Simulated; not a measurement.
What PBE and CCSD(T) cost for C2H4ClSi

C2H4ClSi has 8 atoms, and is taken here with a charge of +1 and with spin multiplicity 1. A run at the CCSD(T)/def2-SVP level (84 basis functions) took 4.5 s, on 1 thread of an Arm Neoverse V1. Every run below took under a minute.

Neighbour distances include: Si–Cl 1.99 Å, Si–C 1.80 Å, C–C 1.36 Å, Si–H 1.47 Å. Single points, computed with an electronic-structure code. Settings: def2-SVP (84 functions). Each one ran with 1 thread of an Arm Neoverse V1.

Method   Energy (hartree)  Correlation energy (hartree)  Wall time  Notes
BLYP     −827.68989        –                             1.9 s
PBE      −827.28744        –                             1.6 s
r²SCAN   −827.62652        –                             3.9 s
HF       −825.94979        –                             0.72 s
B3LYP    −827.76893        –                             2.3 s
PBE0-D4  −827.36705        –                             2.2 s
ωB97M-V  −827.65063        –                             11 s
B2PLYP   −827.37127        –                             3.9 s      12 frozen orbitals
MP2      −826.42008        −0.47029                      0.93 s     12 frozen orbitals
RPA@PBE  −826.71589        −0.80361                      2.9 s      12 frozen orbitals
CCSD(T)  −826.48327        −0.53349                      4.5 s      12 frozen orbitals

On like hardware and at like settings, ωB97M-V took about 7.0 times as long as PBE, B2PLYP about 2.4 times and RPA@PBE about 1.8 times. No ratio to PBE is drawn for MP2 or CCSD(T), because of different settings or a very short run. MP2 gives 88 % of the correlation energy of CCSD(T).

The CCSD(T) run was launched with:
    dft run run.yaml --threads 1 --pin off --max-ram 3480MiB --events-out events.jsonl --progress --plain --runs-dir runs

Each time is the wall time of a single run on a shared host, where other jobs can slow it. The program was a development build of December 2026, and later builds may differ in speed. Unless noted, its times include a search for a lower state from other starts. The results hold for the settings shown, and need not be converged.
